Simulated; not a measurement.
How long does r²SCAN take for Li2GaAl?

The system is a crystal of composition Li2GaAl. A relaxation of cell and atoms at the r²SCAN level (4 atoms, 14×14×14 k mesh) finished in 53 s, on 1 thread of an Intel Xeon Platinum 8488C (Sapphire Rapids). Every run below took under a minute.

Starting cell: 4 atoms, space group F-43m, edges of 4.398 Å, angles of 60°, 15.04 Å³ per atom. Relaxations of cell and atoms, run with an electronic-structure code. Settings: a 14×14×14 k mesh; no spin polarisation.

Method  Basis        Relaxed volume (Å³/atom)  Gap (eV)  Wall time  Hardware
PBE     PAW, 420 eV  15.41                     none      30 s       1 thread, Arm Neoverse V2
r²SCAN  PAW, 500 eV  15.10                     none      53 s       1 thread, Intel Xeon Platinum 8488C (Sapphire Rapids)

No ratio is drawn from the two times, since the runs differ in hardware and settings.

The r²SCAN run was launched with:
    dft run input.yaml --threads 1 --pin off --max-ram 2560MiB --backend cpu --events-out ev --progress --plain --runs-dir out

Times are wall-clock times, each measured once on a shared host, where other jobs can slow it. The times of the program are those of a development build of December 2026. The results hold for the settings shown, and need not be converged.
